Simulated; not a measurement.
# Si3H3Cl: results and run times by method

Si3H3Cl (SMILES [SiH]#[Si][SiH2]Cl) has 7 atoms, and is taken here as neutral and with spin multiplicity 1. A run at the r²SCAN-D4/def2-SVP level (87 basis functions) finished in 5.8 s, on 1 thread of an Intel Xeon at 2.5 GHz (Skylake/Cascade Lake).

Neighbour distances: Si–Cl 2.11 Å, Si–Si 2.26 to 2.28 Å, Si–H 1.47 to 1.51 Å. Single points, computed with an electronic-structure code. Hardware for each run: 1 thread of an Intel Xeon at 2.5 GHz (Skylake/Cascade Lake).

| Method | Basis | Energy (hartree) | Wall time | Notes |
| --- | --- | --- | --- | --- |
| r²SCAN-D4 | def2-SVP (87 functions) | −1329.88469 | 5.8 s | no search from other starts |
| HF | STO-3G (39 functions) | −1313.05028 | 1.2 s |  |

No cost ratio is given, since the runs differ in settings.

The r²SCAN-D4/def2-SVP run was launched with `dft run input.yaml --threads 1 --pin off --max-ram 2610MiB --events-out events.jsonl --progress --plain --runs-dir runs`.

Times are wall-clock times, each measured once on a host shared with other jobs, which makes it rough. The times of the program are those of a development build of December 2026. Unless noted, its times include a search for a lower state from other starts. Results belong to these settings; their convergence is not shown here.
